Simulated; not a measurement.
How long does CCSD(T) take for AlSnSiPH2?

AlSnSiPH2 has 6 atoms, and is taken here as neutral and with spin multiplicity 1. A run at the CCSD(T)/def2-SVP level (90 basis functions) needed 11 s, on 1 thread of an Intel Xeon at 2.7 GHz. Every run below took under a minute.

Neighbour distances include: Sn–P 2.52 Å, Sn–Si 2.58 Å, Si–P 2.28 Å, Al–P 2.39 Å. Single points, computed with an electronic-structure code. Settings: core potential. Hardware for each run: 1 thread of an Intel Xeon at 2.7 GHz.

Method   Basis                       Energy (hartree)  Correlation energy (hartree)  Wall time  Notes
MP2      def2-TZVPP (204 functions)  −1086.77902       −0.64903                      18 s       19 frozen orbitals
CCSD(T)  def2-SVP (90 functions)     −1086.24263       −0.42441                      11 s       19 frozen orbitals

No cost ratio is given, since the runs differ in settings.

The CCSD(T)/def2-SVP run was launched with:
    dft run input.yaml --threads 1 --pin off --max-ram 2610MiB --events-out events.jsonl --progress --plain --runs-dir runs

Each time is the wall time of a single run on a shared host, where other jobs can slow it. The program was a development build of December 2026, and later builds may differ in speed. Unless noted, its times include a search for a lower state from other starts. Results belong to these settings; their convergence is not shown here.
